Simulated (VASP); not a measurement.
# Timings for Cl: PBE, r²SCAN and more

The system is a crystal of composition Cl. A relaxation of cell and atoms at the r²SCAN level (8 atoms, 4×4×4 k mesh) needed 18 min in VASP, with 1 MPI rank on an Intel Xeon.

Starting cell: 8 atoms, space group Pm-3n, edges of 6.133 Å, angles of 90°, 28.83 Å³ per atom. Relaxations of cell and atoms, computed with VASP 6.6.1. Settings: a 4×4×4 k mesh; no spin polarisation.
- PBE (plane waves to 600 eV with PAW (Cl)): 3.1 min with 1 MPI rank on an Intel Xeon 6975P-C (Granite Rapids); relaxed volume 20.98 Å³/atom, no gap
- PBEsol (plane waves to 500 eV with PAW (Cl)): 12 min with 1 MPI rank on a virtual AMD Turin; relaxed volume 18.92 Å³/atom, no gap
- r²SCAN (plane waves to 600 eV with PAW (Cl)): 18 min with 1 MPI rank on an Intel Xeon; relaxed volume 20.34 Å³/atom, no gap

No ratio to PBE is drawn for r²SCAN, since the runs differ in hardware and settings. The cell relaxes to 20.34 Å³ per atom with r²SCAN, against 20.98 with PBE. The time of r²SCAN includes a first step with PBE, which took 68 s. A busy host probably lengthened the runs of PBE and PBEsol.

Each step of the r²SCAN run was launched with `mpirun -np 1 vasp_std > vasp.out`.

Each time is the wall time of a single run on a host shared with other jobs, which makes it rough. Results belong to these settings; their convergence is not shown here.
